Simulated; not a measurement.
# What PBE and r²SCAN cost for MoIr4

The system is a crystal of composition MoIr4. A relaxation of cell and atoms at the r²SCAN level (5 atoms, 11×11×11 k mesh) needed 2.9 min, on 2 threads of an Arm Neoverse V2.

Starting cell: 5 atoms, space group R-3m, edges of 11.417 Å, angles of 13.8°, 14.79 Å³ per atom. Relaxations of cell and atoms, computed with an electronic-structure code. Settings: an 11×11×11 k mesh; no spin polarisation. Hardware for each run: 2 threads of an Arm Neoverse V2.
- LDA (plane waves to 420 eV with PAW): 76 s; relaxed volume 14.04 Å³/atom, no gap
- PBE (plane waves to 420 eV with PAW): 53 s; relaxed volume 14.72 Å³/atom, no gap
- r²SCAN (plane waves to 500 eV with PAW; also fields on a grid): 2.9 min; relaxed volume 14.45 Å³/atom, no gap

No ratio to PBE is drawn for r²SCAN, since the runs differ in settings.

The r²SCAN run was launched with `dft run input.yaml --threads 2 --pin off --max-ram 5632MiB --backend cpu --events-out ev --progress --plain --runs-dir out`.

Each time is the wall time of a single run on a shared host, where other jobs can slow it. The program was a development build of December 2026, and later builds may differ in speed. The results hold for the settings shown, and need not be converged.
